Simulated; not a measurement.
# MgCo2 at 2 levels of theory: results, times and hardware

The system is a crystal of composition MgCo2. A relaxation of cell and atoms at the r²SCAN level (12 atoms, 12×12×6 k mesh) finished in 5.3 min, on 4 threads of an Intel Xeon 6975P-C (Granite Rapids). Every run below took under ten minutes.

Starting cell: 12 atoms, space group P6_3/mmc, edges of 4.807, 4.807 and 7.860 Å, angles of 90°, 90° and 120°, 13.11 Å³ per atom. Relaxations of cell and atoms, run with an electronic-structure code. Further output: populations. Settings: a 12×12×6 k mesh; spin-polarised.
- PBE (plane waves to 420 eV with PAW): 9.4 min on 1 thread of an Intel Xeon 6975P-C (Granite Rapids); relaxed volume 13.24 Å³/atom, no gap, net moment 10.73 μB
- r²SCAN (plane waves to 500 eV with PAW; also fields on a grid): 5.3 min on 4 threads of an Intel Xeon 6975P-C (Granite Rapids); relaxed volume 13.20 Å³/atom, no gap, net moment 12.96 μB

No cost ratio is given, since the runs differ in hardware and settings.

The r²SCAN run was launched with `dft run input.yaml --threads 4 --pin off --max-ram 10240MiB --backend cpu --events-out ev --progress --plain --runs-dir out`.

Times are wall-clock times, each measured once on a host shared with other jobs, which makes it rough. The program was a development build of December 2026, and later builds may differ in speed. With spin, its times can include a search for a lower state. Some runs may not have reached the lowest state. Results belong to these settings; their convergence is not shown here.
